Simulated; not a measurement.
The cost of calculations on PtPd

The system is a crystal of composition PtPd. A run at the r²SCAN level (2 atoms, 20×20×14 k mesh) took 1.7 min, on 1 thread of an Arm Neoverse V2. Every run below took under five minutes.

Cell: 2 atoms, space group P4/mmm, edges of 2.792, 2.792 and 3.955 Å, angles of 90°, 15.41 Å³ per atom. Single points with forces, stress, bands on a path, DOS, Bader charges, populations and fields on a grid, run with an electronic-structure code. Settings: a 20×20×14 k mesh; no spin polarisation. Hardware for each run: 1 thread of an Arm Neoverse V2.

Method  Basis        Gap (eV)  Pressure (GPa)  Wall time
PBE     PAW, 420 eV  none      0.0             46 s
r²SCAN  PAW, 500 eV  none      −5.1            1.7 min

No ratio is drawn from the two times, since the runs differ in settings.

The r²SCAN run was launched with:
    dft run input.yaml --threads 1 --pin off --max-ram 2560MiB --backend cpu --events-out ev --progress --plain --runs-dir out

Each time is the wall time of a single run on a host shared with other jobs, which makes it rough. The times of the program are those of a development build of December 2026. Results belong to these settings; their convergence is not shown here.
